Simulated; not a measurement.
# Timings for CH2SSi: r²SCAN, CCSD(T) and more

CH2SSi (SMILES [CH2]S#[Si+]) has 5 atoms, and is taken here with a charge of +1 and with spin multiplicity 2. A run at the CCSD(T)/def2-TZVP level (117 basis functions) finished in 42 s, on 1 thread of an Arm Neoverse V2. Every run below took under a minute.

Neighbour distances: Si–S 2.24 Å, C–S 1.65 Å, C–H 1.08 Å. Single points, computed with an electronic-structure code. Settings: unrestricted. Each one ran with 1 thread of an Arm Neoverse V2.
- r²SCAN-D4 (def2-SVP, 60 functions; no search from other starts): 3.3 s; energy −726.29514 hartree
- HF (STO-3G, 25 functions): 0.54 s; energy −717.10048 hartree

No cost ratio is given, since the runs differ in settings. ⟨S²⟩ of the unrestricted determinant reaches 1.24, against 0.75 for a pure spin state.

Another geometry was used too. Neighbour distances: Si–S 2.17 Å, C–S 1.69 Å, C–H 1.08 to 1.09 Å. Single point, run with an electronic-structure code. Settings: def2-TZVP (117 functions); unrestricted. CCSD(T) (11 frozen orbitals) took 42 s on 1 thread of an Arm Neoverse V2. Result: energy −725.63997 hartree, correlation energy −0.44131 hartree.

⟨S²⟩ of the unrestricted determinant reaches 1.00, against 0.75 for a pure spin state.

The CCSD(T)/def2-TZVP run was launched with `dft run input.yaml --threads 1 --pin off --max-ram 2610MiB --events-out events.jsonl --progress --plain --runs-dir runs`.

Times are wall-clock times, each measured once on a shared host, where other jobs can slow it. The times of the program are those of a development build of December 2026. Unless noted, its times include a search for a lower state from other starts. The results hold for the settings shown, and need not be converged.
